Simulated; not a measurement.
# K2HgC4N4 at 2 levels of theory: results, times and hardware

The system is a periodic cell of composition K2HgC4N4. A run at the r²SCAN level (22 atoms, 5×5×5 k mesh) took 69 s, on 2 threads of an Arm Neoverse V1. Every run below took under five minutes.

Starting cell: 22 atoms, space group Fd-3m, edges of 9.023 Å, angles of 60°, 23.61 Å³ per atom. Relaxation of the atoms, run with an electronic-structure code. Further output: populations, fields on a grid and field gradients. Settings: plane waves to 420 eV with PAW; a 5×5×5 k mesh; no spin polarisation. PBE took 1.9 min on 2 threads of an Arm Neoverse V1. Result: gap 5.84 eV.

Cell: 22 atoms, space group Fd-3m, edges of 9.023 Å, angles of 60°, 23.61 Å³ per atom. Single point with forces, stress, populations, fields on a grid and field gradients, computed with an electronic-structure code. Settings: plane waves to 500 eV with PAW; a 5×5×5 k mesh; no spin polarisation. r²SCAN took 69 s on 2 threads of an Arm Neoverse V1. Result: gap 6.29 eV, pressure −0.5 GPa, largest force 0.863 eV/Å.

The forces show that the atoms are well away from equilibrium.

The r²SCAN run was launched with `dft run input.yaml --threads 2 --pin off --max-ram 5120MiB --backend cpu --events-out ev --progress --plain --runs-dir out`.

Each time is the wall time of a single run on a host shared with other jobs, which makes it rough. The program was a development build of December 2026, and later builds may differ in speed. Gaps are read on the k mesh, which can miss the band edges. Results belong to these settings; their convergence is not shown here.
